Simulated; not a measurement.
# Timings for CH7GeN: PBE, PBE0 and more

CH7GeN has 10 atoms, and is taken here as neutral and with spin multiplicity 3, which need not be its ground state. A run at the PBE0-D4/def2-TZVP level (152 basis functions) needed 3.2 s, on 4 threads of an Arm Neoverse V1. Every run below took under ten seconds.

Neighbour distances include: Ge–N 1.83 Å, C–N 1.44 Å, Ge–H 1.54 to 1.55 Å, N–H 1.02 Å. Single points, computed with an electronic-structure code. Settings: def2-TZVP (152 functions); unrestricted; no search from other starts. Each one ran with 4 threads of an Arm Neoverse V1.
- PBE-D4 (started from an earlier run): 2.2 s; energy −2173.46526 hartree
- r²SCAN-D4 (started from an earlier run): 5.5 s; energy −2173.83963 hartree
- PBE0-D4: 3.2 s; energy −2173.52693 hartree

No ratio to PBE-D4 is drawn for r²SCAN-D4 or PBE0-D4, because of different settings or a start from an earlier run.

The PBE0-D4 run was launched with `dft run in.yaml --threads 4 --pin off --events-out ev --progress --plain --max-ram 3916MiB`.

Times are wall-clock times, each measured once on a host shared with other jobs, which makes it rough. The program was a development build of December 2026, and later builds may differ in speed. Results belong to these settings; their convergence is not shown here.
